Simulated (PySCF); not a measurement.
# How long does PBE0 take for C3H6O3S?

C3H6O3S (SMILES O=S1(=O)CCCO1) has 13 atoms, and is taken here as neutral and with spin multiplicity 1. A run at the PBE0-D3(BJ)/def2-TZVP level (259 basis functions) needed 16 s in PySCF, on 1 thread of an Arm Neoverse V2. Every run below took under a minute.

Neighbour distances include: S–O 1.44 to 1.64 Å, C–S 1.82 Å, C–O 1.42 Å, C–C 1.52 to 1.53 Å. Single points, run with PySCF 2.14.0 (with in-house routines). Settings: density fitting.

| Method | Basis | Energy (hartree) | HOMO–LUMO gap (eV) | Dipole (D) | Wall time | Hardware |
| --- | --- | --- | --- | --- | --- | --- |
| r²SCAN-D3(BJ) | def2-SV(P) (114 functions) | −741.12036 | 7.59 | 5.40 | 28 s | 1 thread, Arm Neoverse N1 |
| B97-2 | def2-TZVP (259 functions) | −741.83738 | 8.92 | 5.52 | 14 s | 1 thread, Arm Neoverse V2 |
| HSE06 | cc-pVDZ (132 functions) | −741.26447 | 8.56 | 5.35 | 27 s | 1 thread, Arm Neoverse N1 |
| PBE0-D3(BJ) | def2-TZVP (259 functions) | −741.43023 | 9.21 | 5.55 | 16 s | 1 thread, Arm Neoverse V2 |

No ratio to r²SCAN-D3(BJ)/def2-SV(P) is drawn for B97-2/def2-TZVP, HSE06/cc-pVDZ or PBE0-D3(BJ)/def2-TZVP, since the runs differ in hardware or settings.

Each time is the wall time of a single run on a shared host, where other jobs can slow it. The results hold for the settings shown, and need not be converged.
